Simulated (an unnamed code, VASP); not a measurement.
# RbBr: results and run times by method

The system is a crystal of composition RbBr. A run at the G₀W₀@PBE level (2 atoms, 4×4×4 k mesh) finished in the unnamed code, on one NVIDIA H100 GPU and 2 threads of an AMD EPYC 7R13 (Zen 3).

Cell: 2 atoms, space group F-43m, edges of 5.472 Å, angles of 60°, 57.94 Å³ per atom. Single points, computed with the unnamed code. Settings: no spin polarisation.

| Method | Basis | k mesh | Gap (eV) | Pressure (GPa) | Correlation energy (eV/atom) | Hardware | Notes |
| --- | --- | --- | --- | --- | --- | --- | --- |
| PBE | PAW, 420 eV | 4×4×4 | 4.07 | 0.2 | – | 4 threads, Arm Neoverse N1 | also forces and stress |
| PBEsol | PAW, 420 eV | 4×4×4 | 4.12 | −0.3 | – | 4 threads, Arm Neoverse N1 | also forces and stress |
| r²SCAN | PAW, 500 eV | 6×6×6 | 4.65 | 0.0 | – | 4 threads, Arm Neoverse V1 | also forces, stress, bands on a path and fields on a grid |
| HSE06 | PAW, 420 eV | 4×4×4 | 5.17 | 0.1 | – | 4 threads, Arm Neoverse N1 | also forces and stress |
| RPA@PBE | norm-conserving potentials, 630 eV | 4×4×4 | – | – | −11.133 | 1 × NVIDIA H100 + 2 threads, AMD EPYC 7R13 (Zen 3) | response to 315 eV, extrapolated |
| G₀W₀@LDA | PAW, 420 eV | 4×4×4 | 6.76 | – | – | 2 threads, Intel Xeon Platinum 8259CL (Cascade Lake) | 435 empty bands; screening to 140 eV; contour deformation |
| G₀W₀@PBE | PAW, 420 eV | 4×4×4 | 6.92 | – | – | 1 × NVIDIA H100 + 2 threads, AMD EPYC 7R13 (Zen 3) | 635 empty bands; screening to 180 eV; contour deformation |
| G₀W₀@PBE0 | PAW, 420 eV | 4×4×4 | 7.69 | – | – | 1 × NVIDIA H100 + 2 threads, AMD EPYC 7R13 (Zen 3) | 635 empty bands; screening to 180 eV; contour deformation |

No ratio to PBE is drawn for the higher levels, because of different hardware or settings or a very short run. From PBE to HSE06 the gap goes from 4.07 to 5.17 eV. The 6.76 eV of G₀W₀@LDA is a quasiparticle gap; its starting point has 3.81 eV.

The cell is the same as above. Single points, computed with VASP 6.6.1. Settings: no spin polarisation.

| Method | Basis | k mesh | Gap (eV) | Pressure (GPa) | Wall time | Hardware | Notes |
| --- | --- | --- | --- | --- | --- | --- | --- |
| PBE | PAW (Br, Rb_sv), 520 eV | 4×4×4 | 4.07 | 0.2 | 28 s | 1 MPI rank, Intel Xeon Platinum 8488C (Sapphire Rapids) |  |
| r²SCAN | PAW (Br, Rb_sv), 520 eV | 4×4×4 | 4.65 | 0.0 | 48 s | 1 MPI rank, Intel Xeon Platinum 8488C (Sapphire Rapids) |  |
| HF | PAW (Br, Rb_sv), 520 eV | 4×4×4 | 10.98 | 0.9 | 12 min | 1 MPI rank, Intel Xeon Platinum 8375C (Ice Lake) |  |
| HSE06 | PAW (Br, Rb_sv), 520 eV | 4×4×4 | 5.18 | 0.1 | 6.2 min | 1 MPI rank, Intel Xeon Platinum 8488C (Sapphire Rapids) |  |
| G₀W₀@LDA | PAW (Br_GW, Rb_sv_GW), 500 eV | 2×2×2 | 6.34 | – | 92 s | 1 MPI rank, Intel Xeon 6975P-C (Granite Rapids) | 38 bands; screening to 60 eV; PRECFOCK = Fast |

No ratio to PBE is drawn for r²SCAN, HSE06 or G₀W₀@LDA, because of different hardware or settings or possibly different loads on the hosts. The gap is 1.11 eV wider with HSE06 than with PBE. The 6.34 eV of G₀W₀@LDA is a quasiparticle gap; its starting point has 3.80 eV. The times of r²SCAN, HF and HSE06 include a first step with PBE, which took 10 s, 16 s and 14 s. Of the 92 s for G₀W₀@LDA, the GW step itself took 4.1 s. A busy host probably lengthened the run of HSE06.

The starting cell is the same as above. Relaxation of cell and atoms, run with VASP 6.6.1. Settings: plane waves to 600 eV with PAW (Br, Rb_sv); a 4×4×4 k mesh; no spin polarisation. HSE06 took 18 min with 1 MPI rank on an Intel Xeon Platinum 8488C (Sapphire Rapids). Result: relaxed volume 58.56 Å³/atom, gap 5.16 eV.

The time of HSE06 includes a first step with PBE, which took 15 s.

Starting cell: 2 atoms, space group F-43m, edges of 5.505 Å, angles of 60°, 58.99 Å³ per atom. Relaxations of cell and atoms, run with VASP 6.6.1. Settings: plane waves to 600 eV with PAW (Br, Rb_sv); a 6×6×6 k mesh; no spin polarisation.

| Method | Relaxed volume (Å³/atom) | Gap (eV) | Wall time | Hardware |
| --- | --- | --- | --- | --- |
| LDA | 51.93 | 3.92 | 90 s | 1 MPI rank, Intel Xeon 6975P-C (Granite Rapids) |
| r²SCAN | 58.06 | 4.65 | 10 min | 1 MPI rank, AMD EPYC 9755 |

No cost ratio is given, since the runs differ in hardware and settings. The cell relaxes to 58.06 Å³ per atom with r²SCAN, against 51.93 with LDA. The time of r²SCAN includes a first step with PBE, which took 38 s. A busy host probably lengthened the run of r²SCAN.

Each step of the r²SCAN (VASP, relaxation) run was launched with `mpirun -np 1 vasp_std > vasp.out`.

Each time is the wall time of a single run on a shared host, where other jobs can slow it. The unnamed code was a development build of December 2026. Gaps are read on the k mesh, which can miss the band edges. The 2×2×2 mesh is coarse, and a denser one would cost more. Results belong to these settings; their convergence is not shown here.
